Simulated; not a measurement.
How long does CCSD(T) take for GaH5SeO3?

GaH5SeO3 (SMILES O[SeH+][GaH-]([OH])[OH]) has 10 atoms, and is taken here as neutral and with spin multiplicity 1. A run at the CCSD(T)/def2-SVP level (131 basis functions) finished in 48 s, on 2 threads of an Arm Neoverse V1. Every run below took under a minute.

Neighbour distances include: Ga–Se 2.63 Å, Se–O 1.77 Å, Ga–O 1.80 to 1.85 Å, Se–H 1.49 Å. Single points, computed with an electronic-structure code. Hardware for each run: 2 threads of an Arm Neoverse V1.

Method   Basis                       Energy (hartree)  Correlation energy (hartree)  Wall time  Notes
MP2      def2-TZVPP (259 functions)  −4551.99264       −1.26062                      12 s       21 frozen orbitals
CCSD(T)  def2-SVP (131 functions)    −4550.96781       −1.07987                      48 s       21 frozen orbitals

No ratio is drawn from the two times, since the runs differ in settings.

Another geometry was used too. Neighbour distances include: Ga–Se 2.62 Å, Se–O 1.77 Å, Ga–O 1.74 to 1.77 Å, Se–H 1.46 Å. Single point, computed with an electronic-structure code. Settings: def2-SVP (131 functions); no search from other starts. r²SCAN-D4 took 3.9 s on 2 threads of an Arm Neoverse V1. Result: energy −4554.27344 hartree, HOMO–LUMO gap 4.23 eV.

The CCSD(T)/def2-SVP run was launched with:
    dft run input.yaml --threads 2 --pin off --max-ram 6090MiB --events-out events.jsonl --progress --plain --runs-dir runs

Times are wall-clock times, each measured once on a host shared with other jobs, which makes it rough. The times of the program are those of a development build of December 2026. Unless noted, its times include a search for a lower state from other starts. The results hold for the settings shown, and need not be converged.
